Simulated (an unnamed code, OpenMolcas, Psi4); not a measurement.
Timings for CdHSCl: PBE, CCSD(T) and more

CdHSCl (SMILES [SH][Cd][Cl]) has 4 atoms, and is taken here as neutral and with spin multiplicity 1. A run at the CCSD(T)/def2-SVP level (72 basis functions) finished in 6.9 s in the unnamed code, on 1 thread of an Intel Xeon 6975P-C (Granite Rapids).

Neighbour distances: Cd–Cl 2.28 Å, Cd–S 2.32 Å, S–H 1.34 Å. Single points, computed with the unnamed code. Settings: def2-SVP (72 functions); core potential. Each one ran with 1 thread of an Intel Xeon 6975P-C (Granite Rapids).

Method   Energy (hartree)  Correlation energy (hartree)  HOMO–LUMO gap (eV)  Wall time  Notes
PBE      −1026.16665       –                             3.74                3.0 s
SVWN5    −1023.38550       –                             3.62                2.0 s
r²SCAN   −1026.53285       –                             4.24                6.3 s
HF       −1024.25733       –                             11.43               1.0 s
B3LYP    −1026.61320       –                             5.25                4.2 s
PBE0     −1026.23210       –                             5.80                3.9 s
ωB97M-V  −1026.42094       –                             9.77                32 s
B2PLYP   −1026.05235       –                             –                   5.4 s      10 frozen orbitals
MP2      −1024.88617       −0.62884                      –                   1.3 s      10 frozen orbitals
RPA@PBE  −1025.14032       −0.92207                      –                   4.5 s      10 frozen orbitals
CCSD(T)  −1024.91393       −0.65660                      –                   6.9 s      10 frozen orbitals

At the same numerical settings on the same kind of machine, B2PLYP took about 1.8 times as long as PBE, MP2 about 0.43 times and RPA@PBE about 1.5 times. A ratio under one can come from fewer iterations or a quieter host. No ratio to PBE is drawn for CCSD(T), since the runs differ in settings. MP2 gives 96 % of the correlation energy of CCSD(T).

The geometry is the same as above. Single points, run with Psi4 1.11. Settings: def2-SVP (72 functions); core potential. Each run used 1 thread of an AMD EPYC 7R43 (Zen 3).

Method      Energy (hartree)  Correlation energy (hartree)  HOMO–LUMO gap (eV)  Dipole (D)  Notes
CAM-B3LYP   −1026.51481       –                             8.02                1.39
DSD-PBEP86  −1025.55229       –                             –                   –           10 frozen orbitals; density fitting for correlation
MP3         −1024.89117       −0.63384                      –                   –           10 frozen orbitals

No ratio to CAM-B3LYP is drawn for DSD-PBEP86 or MP3, since the runs differ in settings.

The geometry is the same as above. Single points, run with OpenMolcas 26.06. Settings: core potential. Hardware for each run: 1 thread of an Arm Neoverse V1.

Method  Basis                     Energy (hartree)  Correlation energy (hartree)  HOMO–LUMO gap (eV)  Dipole (D)  Notes
PBE     def2-SVP (72 functions)   −1026.16665       –                             3.74                1.40        also forces
HF      def2-SVP (72 functions)   −1024.25733       –                             11.43               1.37        also forces
PBE0    def2-SVP (72 functions)   −1026.23210       –                             5.80                1.43        also forces
MP2     def2-SVPD (96 functions)  −1024.94124       −0.66673                      –                   –           10 frozen orbitals

The CCSD(T)/def2-SVP run was launched with:
    dft run input.yaml --threads 1 --pin off --max-ram 2610MiB --events-out events.jsonl --progress --plain --runs-dir runs

Each time is the wall time of a single run on a shared host, where other jobs can slow it. The unnamed code was a development build of December 2026, and later builds may differ in speed. Unless noted, its times include a search for a lower state from other starts. The results hold for the settings shown, and need not be converged.
